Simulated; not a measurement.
# CH4NaOSb: results and run times by method

CH4NaOSb has 8 atoms, and is taken here as neutral and with spin multiplicity 1. A run at the r²SCAN-D4/def2-SVP level (89 basis functions) needed 7.8 s, on 1 thread of an AMD EPYC (Zen 3). Every run below took under ten seconds.

Neighbour distances include: Na–Sb 2.87 Å, Sb–O 1.77 Å, C–Sb 2.17 Å, Na–O 2.05 Å. Single points, run with an electronic-structure code. Each run used 1 thread of an AMD EPYC (Zen 3).

| Method | Basis | Energy (hartree) | Wall time | Notes |
| --- | --- | --- | --- | --- |
| r²SCAN-D4 | def2-SVP (89 functions) | −518.07470 | 7.8 s | no search from other starts; core potential |
| HF | STO-3G (50 functions) | −6524.65496 | 2.3 s |  |

No ratio is drawn from the two times, since the runs differ in settings.

The r²SCAN-D4/def2-SVP run was launched with `dft run input.yaml --threads 1 --pin off --max-ram 2610MiB --events-out events.jsonl --progress --plain --runs-dir runs`.

Times are wall-clock times, each measured once on a host shared with other jobs, which makes it rough. The program was a development build of December 2026, and later builds may differ in speed. Unless noted, its times include a search for a lower state from other starts. The results hold for the settings shown, and need not be converged.
